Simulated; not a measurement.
# The cost of calculations on InSiH4Se

InSiH4Se (SMILES [SiH3][Se][InH]) has 7 atoms, and is taken here as neutral and with spin multiplicity 2. A run at the CCSD(T)/def2-SVP level (96 basis functions) needed 32 s, on 2 threads of an AMD EPYC 7R43 (Zen 3).

Neighbour distances: In–Se 2.57 Å, Si–Se 2.28 Å, In–H 1.77 Å, Si–H 1.49 Å. Single points, run with an electronic-structure code. Settings: unrestricted; core potential. Each one ran with 2 threads of an AMD EPYC 7R43 (Zen 3).

| Method | Basis | Energy (hartree) | Correlation energy (hartree) | Dipole (D) | Wall time | Notes |
| --- | --- | --- | --- | --- | --- | --- |
| PBE0 | def2-TZVPD (192 functions) | −2883.20978 | – | 1.81 | 17 s | also forces |
| MP2 | def2-TZVPP (196 functions) | −2881.03143 | −0.66470 | – | 10 s | 18 frozen orbitals |
| CCSD(T) | def2-SVP (96 functions) | −2880.41356 | −0.45567 | – | 32 s | 18 frozen orbitals |

No ratio to PBE0/def2-TZVPD is drawn for MP2/def2-TZVPP or CCSD(T)/def2-SVP, since the runs differ in settings.

Another geometry was used too. Neighbour distances: In–Se 2.88 Å, Si–Se 2.26 Å, In–H 2.15 Å, Si–H 1.46 to 1.48 Å. Single point, computed with an electronic-structure code. Settings: def2-SVP (96 functions); unrestricted; no search from other starts; core potential. r²SCAN-D4 took 5.1 s on 2 threads of an AMD EPYC 7R43 (Zen 3). Result: energy −2883.22893 hartree.

The CCSD(T)/def2-SVP run was launched with `dft run input.yaml --threads 2 --pin off --max-ram 4350MiB --events-out events.jsonl --progress --plain --runs-dir runs`.

Times are wall-clock times, each measured once on a host shared with other jobs, which makes it rough. The times of the program are those of a development build of December 2026. Unless noted, its times include a search for a lower state from other starts. The results hold for the settings shown, and need not be converged.
